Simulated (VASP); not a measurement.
How long does r²SCAN take for CdTe6?

The system is a crystal of composition CdTe6. A run at the r²SCAN level (7 atoms, 6×6×10 k mesh) took 24 min in VASP, with 1 MPI rank on an AMD EPYC (Zen 5).

Cell: 7 atoms, space group P6/mmm, edges of 10.018, 10.018 and 3.040 Å, angles of 90°, 90° and 120°, 37.74 Å³ per atom. Single points with forces and stress, run with VASP 6.6.1. Settings: a 6×6×10 k mesh; no spin polarisation.

Method  Basis                 Gap (eV)  Pressure (GPa)  Largest force (eV/Å)  Wall time  Hardware                      Notes
PBE     PAW (Cd, Te), 520 eV  none      0.0             0.002                 6.3 min    1 MPI rank, AMD EPYC (Zen 4)
r²SCAN  PAW (Cd, Te), 550 eV  none      −0.6            0.180                 24 min     1 MPI rank, AMD EPYC (Zen 5)  also fields on a grid

No ratio is drawn from the two times, since the runs differ in hardware and settings. The time of r²SCAN includes a first step with PBE, which took 5.6 min.

Each step of the r²SCAN run was launched with:
    mpirun -np 1 vasp_std > vasp.out

Each time is the wall time of a single run on a host shared with other jobs, which makes it rough. Results belong to these settings; their convergence is not shown here.
